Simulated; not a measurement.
# What PBE and HSE06 cost for Li7Nb8CO24

The system is a supercell of composition Li7Nb8CO24 with a charge of +1 per cell. A run at the HSE06 level (40 atoms, 1×1×1 shifted k mesh) needed 66 s, on 8 threads of an Intel Xeon at 2.5 GHz (Skylake/Cascade Lake), building on an earlier run.

Cell: 40 atoms, edges of 5.550, 11.101 and 11.101 Å, angles of 55.7°, 10.90 Å³ per atom. Single points with forces, computed with an electronic-structure code. Settings: a 1×1×1 shifted k mesh; no spin polarisation. Each one ran with 8 threads of an Intel Xeon at 2.5 GHz (Skylake/Cascade Lake).

| Method | Basis | Gap (eV) | Largest force (eV/Å) | Wall time | Notes |
| --- | --- | --- | --- | --- | --- |
| PBE | PAW (an earlier set), 550 eV | 3.11 | 0.017 | 10 s |  |
| r²SCAN | PAW (an earlier set), 500 eV | 3.51 | 0.794 | 14 s |  |
| HSE06 | PAW (an earlier set), 420 eV | 4.57 | 1.471 | 66 s | started from an earlier run; also populations and analysis of states |

No ratio to PBE is drawn for r²SCAN or HSE06, since the runs differ in settings.

The HSE06 run was launched with `dft run input.yaml --threads 8 --pin off --max-ram 19783MiB --backend cpu --events-out ev --progress --plain --runs-dir out`.

Times are wall-clock times, each measured once on a shared host, where other jobs can slow it. The program was a development build of December 2026, and later builds may differ in speed. Gaps lie between the cell's highest filled and lowest empty level on the k mesh. The 1×1×1 mesh is coarse, and a denser one would cost more. The results hold for the settings shown, and need not be converged.
